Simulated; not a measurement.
# The cost of calculations on ZnBSi2H7

ZnBSi2H7 has 11 atoms, and is taken here as neutral and with spin multiplicity 1. A run at the CCSD(T)/def2-SVP level (116 basis functions) took 20 s, on 2 threads of an Arm Neoverse V1. Every run below took under a minute.

Neighbour distances include: Zn–B 2.10 Å, Si–Si 2.35 Å, B–Si 2.02 Å, Si–H 1.49 to 1.50 Å. Single points, run with an electronic-structure code. Each run used 2 threads of an Arm Neoverse V1.

| Method | Basis | Energy (hartree) | Correlation energy (hartree) | HOMO–LUMO gap (eV) | Dipole (D) | Wall time | Notes |
| --- | --- | --- | --- | --- | --- | --- | --- |
| PBE0 | def2-TZVPD (237 functions) | −2386.89020 | – | 4.61 | 2.81 | 15 s | also forces |
| MP2 | def2-TZVPP (277 functions) | −2385.61680 | −1.21983 | – | – | 12 s | 16 frozen orbitals |
| CCSD(T) | def2-SVP (116 functions) | −2384.66276 | −0.74151 | – | – | 20 s | 16 frozen orbitals |

No ratio to PBE0/def2-TZVPD is drawn for MP2/def2-TZVPP or CCSD(T)/def2-SVP, since the runs differ in settings.

Another geometry was used too. Neighbour distances include: Zn–B 2.09 Å, Si–Si 2.32 Å, B–Si 1.97 Å, Si–H 1.46 to 1.49 Å. Single point, run with an electronic-structure code. Settings: def2-SVP (116 functions); no search from other starts. r²SCAN-D4 took 2.8 s on 2 threads of an Arm Neoverse V1. Result: energy −2386.84381 hartree.

The CCSD(T)/def2-SVP run was launched with `dft run input.yaml --threads 2 --pin off --max-ram 4350MiB --events-out events.jsonl --progress --plain --runs-dir runs`.

Each time is the wall time of a single run on a shared host, where other jobs can slow it. The program was a development build of December 2026, and later builds may differ in speed. Unless noted, its times include a search for a lower state from other starts. Results belong to these settings; their convergence is not shown here.
